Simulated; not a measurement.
# C3H8B at 2 levels of theory: results, times and hardware

C3H8B (SMILES BCC[CH2]) has 12 atoms, and is taken here as neutral and with spin multiplicity 2. A run at the r²SCAN-D4/def2-SVP level (96 basis functions) took 2.6 s, on 2 threads of an Arm Neoverse V2.

Neighbour distances: C–C 1.47 to 1.54 Å, B–C 1.57 Å, C–H 1.07 to 1.10 Å, B–H 1.17 Å. Single points, computed with an electronic-structure code. Settings: unrestricted. Each one ran with 2 threads of an Arm Neoverse V2.

| Method | Basis | Energy (hartree) | Wall time | Notes |
| --- | --- | --- | --- | --- |
| r²SCAN-D4 | def2-SVP (96 functions) | −143.68622 | 2.6 s | no search from other starts |
| HF | STO-3G (28 functions) | −141.17892 | 0.10 s |  |

No cost ratio is given, since the runs differ in settings.

The r²SCAN-D4/def2-SVP run was launched with `dft run input.yaml --threads 2 --pin off --max-ram 4350MiB --events-out events.jsonl --progress --plain --runs-dir runs`.

Each time is the wall time of a single run on a host shared with other jobs, which makes it rough. The times of the program are those of a development build of December 2026. Unless noted, its times include a search for a lower state from other starts. Results belong to these settings; their convergence is not shown here.
